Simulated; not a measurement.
# The cost of calculations on AlSiH5F2

AlSiH5F2 has 9 atoms, and is taken here as neutral and with spin multiplicity 1. A geometry optimisation at the BHLYP/def2-SVP level (89 basis functions) needed 31 s, on 2 threads of an Arm Neoverse V1.

Neighbour distances at the start: Al–Si 2.34 Å, Al–F 1.65 Å, Si–H 1.48 to 1.49 Å, H–H 0.72 Å. No bond of normal length joins AlSiH3F2 and H2, which come within 2.35 Å. Geometry optimisation, run with an electronic-structure code. Settings: def2-SVP (89 functions). BHLYP took 31 s on 2 threads of an Arm Neoverse V1. Result: energy −734.32546 hartree, dipole 1.78 D.

Neighbour distances at the start: Al–Si 2.35 Å, Al–F 1.67 Å, Si–H 1.50 Å, H–H 0.71 Å. No bond of normal length joins AlSiH3F2 and H2, which come within 2.30 Å. Geometry optimisation, run with an electronic-structure code. Settings: 6-31G* (78 functions). PBE took 65 s on 1 thread of an Arm Neoverse V2. Result: energy −734.19538 hartree, dipole 1.58 D.

The BHLYP/def2-SVP run was launched with `dft run input.yaml --threads 2 --pin off --max-ram 3072MiB --backend cpu --events-out ev --progress --plain --runs-dir out`.

Times are wall-clock times, each measured once on a host shared with other jobs, which makes it rough. The times of the program are those of a development build of December 2026. Unless noted, its times include a search for a lower state from other starts. Results belong to these settings; their convergence is not shown here.
